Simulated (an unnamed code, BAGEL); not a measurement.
# What HF and CAM-B3LYP cost for GeSiH5F

GeSiH5F (SMILES [F][GeH2][SiH3]) has 8 atoms, and is taken here as neutral and with spin multiplicity 3, which need not be its ground state. A run at the CAM-B3LYP/def2-QZVP level (352 basis functions) finished in 38 s in the unnamed code, on 2 threads of an Arm Neoverse V2. Every run below took under a minute.

Neighbour distances: Ge–Si 2.38 Å, Ge–F 1.75 Å, Ge–H 1.54 Å, Si–H 1.48 to 1.49 Å. Single point, computed with the unnamed code. Settings: def2-QZVP (352 functions); unrestricted. CAM-B3LYP took 38 s on 2 threads of an Arm Neoverse V2. Result: energy −2469.37912 hartree.

The geometry is the same as above. Single point, computed with BAGEL 1.2.2. Settings: 6-31G* (74 functions); unrestricted; density fitting with qzvpp-jkfit. HF took 5.7 s on 1 thread of an Arm Neoverse V1. Result: energy −2466.12509 hartree, dipole 3.34 D.

The CAM-B3LYP/def2-QZVP run was launched with `dft run input.yaml --threads 2 --pin off --max-ram 5400MiB --backend cpu --events-out ev --progress --plain --runs-dir out`.

Each time is the wall time of a single run on a shared host, where other jobs can slow it. The unnamed code was a development build of December 2026, and later builds may differ in speed. Unless noted, its times include a search for a lower state from other starts. The results hold for the settings shown, and need not be converged.
